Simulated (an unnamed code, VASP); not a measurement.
# The cost of calculations on TaS

The system is a crystal of composition TaS. A run at the B3LYP level (2 atoms, 5×5×4 k mesh) needed 14 s in the unnamed code, on one NVIDIA H100 GPU and 2 threads of an AMD EPYC 7R13 (Zen 3).

Cell: 2 atoms, space group P-6m2, edges of 3.281, 3.281 and 3.333 Å, angles of 90°, 90° and 120°, 15.53 Å³ per atom. Single points with forces and stress, run with the unnamed code. Settings: no spin polarisation.

| Method | Basis | k mesh | Gap (eV) | Pressure (GPa) | Wall time | Hardware | Notes |
| --- | --- | --- | --- | --- | --- | --- | --- |
| PBE | PAW, 420 eV | 6×6×6 | none | −0.2 | 0.55 s | 4 threads, Intel Xeon at 2.3 GHz |  |
| r²SCAN | PAW, 500 eV | 9×9×8 | none | −2.6 | 8.3 s | 2 threads, Arm Neoverse V2 | also bands on a path, fields on a grid and band characters |
| HF | PAW, 420 eV | 5×5×4 | none | 3.3 | 14 s | 1 × NVIDIA H100 + 2 threads, AMD EPYC 7R13 (Zen 3) |  |
| B3LYP | PAW, 420 eV | 5×5×4 | none | 3.1 | 14 s | 1 × NVIDIA H100 + 2 threads, AMD EPYC 7R13 (Zen 3) |  |
| HSE06 | PAW, 420 eV | 5×5×4 | none | −5.9 | 23 s | 1 × NVIDIA H100 + 2 threads, AMD EPYC 7R13 (Zen 3) | also bands on a path |
| PBE0 | PAW, 420 eV | 5×5×4 | none | −6.1 | 16 s | 1 × NVIDIA H100 + 2 threads, AMD EPYC 7R13 (Zen 3) |  |

No ratio to PBE is drawn for the higher levels, since the runs differ in hardware and settings.

The cell is the same as above. Single points with forces and stress, computed with VASP 6.6.1. Settings: no spin polarisation.

| Method | Basis | k mesh | Gap (eV) | Pressure (GPa) | Hardware | Notes |
| --- | --- | --- | --- | --- | --- | --- |
| PBE | PAW (S, Ta_pv), 520 eV | 9×9×8 | none | −0.2 | 1 MPI rank, Intel Xeon 6975P-C (Granite Rapids) | also bands on a path |
| r²SCAN | PAW (S, Ta_pv), 520 eV | 9×9×8 | none | −2.1 | 1 MPI rank, Intel Xeon 6975P-C (Granite Rapids) | also bands on a path |
| HF | PAW (S, Ta_pv), 400 eV | 5×5×4 | none | −1.0 | 1 MPI rank, Intel Xeon 6975P-C (Granite Rapids) |  |
| B3LYP | PAW (S, Ta_pv), 400 eV | 5×5×4 | none | 3.0 | 1 MPI rank, Intel Xeon Platinum 8259CL (Cascade Lake) | also fields on a grid |

The starting cell is the same as above. Relaxations of cell and atoms, run with the unnamed code. Settings: plane waves to 420 eV with PAW; no spin polarisation.

| Method | k mesh | Relaxed volume (Å³/atom) | Gap (eV) | Wall time | Hardware |
| --- | --- | --- | --- | --- | --- |
| PBE | 9×9×8 | 15.50 | none | 6.1 s | 2 threads, Arm Neoverse V2 |
| B3LYP | 5×5×4 | 15.77 | none | 40 s | 1 × NVIDIA H100 + 2 threads, AMD EPYC 7R13 (Zen 3) |

No ratio is drawn from the two times, since the runs differ in hardware and settings.

Each step of the B3LYP (VASP) run was launched with `mpirun -np 1 vasp_std > vasp.out`.

Times are wall-clock times, each measured once on a host shared with other jobs, which makes it rough. Other jobs may have used the GPU too. The unnamed code was a development build of December 2026, and later builds may differ in speed. The 5×5×4 mesh is coarse, and a denser one would cost more. The results hold for the settings shown, and need not be converged.
